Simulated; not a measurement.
# SiH3ClF2: results and run times by method

SiH3ClF2 has 7 atoms, and is taken here as neutral and with spin multiplicity 1. A geometry optimisation at the PBE0/def2-SVP level (79 basis functions) finished in 38 s, on 1 thread of an Arm Neoverse V1. Every run below took under a minute.

Neighbour distances at the start: Si–F 1.61 Å, Cl–H 1.33 Å, Si–H 1.47 to 1.48 Å. No bond of normal length joins SiH2F2 and HCl, which come within 1.86 Å. Geometry optimisation, computed with an electronic-structure code. Settings: def2-SVP (79 functions). PBE0 took 38 s on 1 thread of an Arm Neoverse V1. Result: energy −950.42670 hartree, dipole 2.70 D.

Neighbour distances at the start: Si–F 1.64 to 1.65 Å, Cl–H 1.32 Å, Si–H 1.45 to 1.49 Å. No bond of normal length joins SiH2F2 and HCl, which come within 1.93 Å. Geometry optimisation, computed with an electronic-structure code. Settings: def2-SVPD (121 functions). PBE took 56 s on 2 threads of an Intel Xeon Platinum 8488C (Sapphire Rapids). Result: energy −950.39577 hartree, dipole 2.05 D.

The PBE0/def2-SVP run was launched with `dft run input.yaml --threads 1 --pin off --max-ram 2048MiB --backend cpu --events-out ev --progress --plain --runs-dir out`.

Each time is the wall time of a single run on a shared host, where other jobs can slow it. The times of the program are those of a development build of December 2026. Unless noted, its times include a search for a lower state from other starts. The results hold for the settings shown, and need not be converged.
